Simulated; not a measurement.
# LiS: results and run times by method

LiS has 2 atoms, and is taken here with a charge of −1 and with spin multiplicity 3, which need not be its ground state. A run at the CCSDT(Q)/aug-cc-pVDZ level (50 basis functions) needed 2.4 min, on 1 thread of an Intel Xeon at 2.5 GHz.

Neighbour distances: Li–S 2.27 Å. Single points, computed with an electronic-structure code. Each one ran with 1 thread of an Intel Xeon at 2.5 GHz.

| Method | Basis | Energy (hartree) | Correlation energy (hartree) | Wall time | Notes |
| --- | --- | --- | --- | --- | --- |
| PBE | aug-cc-pVDZ (50 functions) | −405.53586 | – | 32 s | unrestricted |
| r²SCAN | aug-cc-pVDZ (50 functions) | −405.69949 | – | 54 s | unrestricted; also forces |
| HF | aug-cc-pVDZ (50 functions) | −405.02477 | – | 13 s | unrestricted |
| B3LYP | aug-cc-pVDZ (50 functions) | −405.76121 | – | 32 s | unrestricted |
| BHLYP | aug-cc-pVDZ (50 functions) | −405.73516 | – | 22 s | unrestricted |
| ωB97X-V | aug-cc-pVDZ (50 functions) | −405.66312 | – | 32 s | unrestricted |
| B2PLYP | aug-cc-pVDZ (50 functions) | −405.58223 | – | 46 s | 6 frozen orbitals; unrestricted |
| MP2 | def2-SVPD (39 functions) | −405.01362 | −0.12437 | 9.0 s | 6 frozen orbitals; restricted open-shell |
| RPA@PBE | aug-cc-pVDZ (50 functions) | −405.25258 | −0.23667 | 43 s | 6 frozen orbitals; unrestricted |
| CCSD(T) | cc-pVTZ-DK (64 functions) | −406.29642 | −0.18334 | 1.7 min | 6 frozen orbitals; unrestricted; also forces |
| CCSDT(Q) | aug-cc-pVDZ (50 functions) | −405.17092 | −0.14614 | 2.4 min | 6 frozen orbitals; unrestricted |

No ratio to PBE/aug-cc-pVDZ is drawn for the higher levels, because of different settings or searches for a lower state. The highest filled level lies above zero in at least one run, where the extra charge is then held only by the finite basis. A busy host probably lengthened several of these runs.

The CCSDT(Q)/aug-cc-pVDZ run was launched with `dft run in.yaml --threads 1 --pin off --events-out ev --progress --plain --max-ram 2393MiB`.

Times are wall-clock times, each measured once on a host shared with other jobs, which makes it rough. The program was a development build of December 2026, and later builds may differ in speed. Unless noted, its times include a search for a lower state from other starts. The results hold for the settings shown, and need not be converged.
